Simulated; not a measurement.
# The cost of calculations on ZnBSiNH5

ZnBSiNH5 has 9 atoms, and is taken here with a charge of +1 and with spin multiplicity 1. A run at the CCSD(T)/def2-SVP level (102 basis functions) needed 11 s, on 2 threads of an Arm Neoverse V2. Every run below took under a minute.

Neighbour distances include: Zn–B 2.21 Å, Si–N 1.84 Å, B–N 1.35 Å, Si–H 1.48 Å. Single points, computed with an electronic-structure code. Hardware for each run: 2 threads of an Arm Neoverse V2.

| Method | Basis | Energy (hartree) | Correlation energy (hartree) | HOMO–LUMO gap (eV) | Wall time | Notes |
| --- | --- | --- | --- | --- | --- | --- |
| PBE0 | def2-TZVPD (213 functions) | −2150.82789 | – | 5.06 | 9.6 s | also forces |
| MP2 | def2-TZVPP (238 functions) | −2149.86285 | −1.24486 | – | 7.2 s | 12 frozen orbitals |
| CCSD(T) | def2-SVP (102 functions) | −2148.92334 | −0.74452 | – | 11 s | 12 frozen orbitals |

No ratio to PBE0/def2-TZVPD is drawn for MP2/def2-TZVPP or CCSD(T)/def2-SVP, since the runs differ in settings.

Another geometry was used too. Neighbour distances include: Zn–B 2.08 Å, Si–N 1.85 Å, B–N 1.33 Å, Si–H 1.45 to 1.46 Å. Single point, computed with an electronic-structure code. Settings: def2-SVP (102 functions); no search from other starts. r²SCAN-D4 took 2.0 s on 2 threads of an Arm Neoverse V2. Result: energy −2150.75309 hartree, HOMO–LUMO gap 3.87 eV.

The CCSD(T)/def2-SVP run was launched with `dft run input.yaml --threads 2 --pin off --max-ram 4350MiB --events-out events.jsonl --progress --plain --runs-dir runs`.

Times are wall-clock times, each measured once on a shared host, where other jobs can slow it. The times of the program are those of a development build of December 2026. Unless noted, its times include a search for a lower state from other starts. The results hold for the settings shown, and need not be converged.
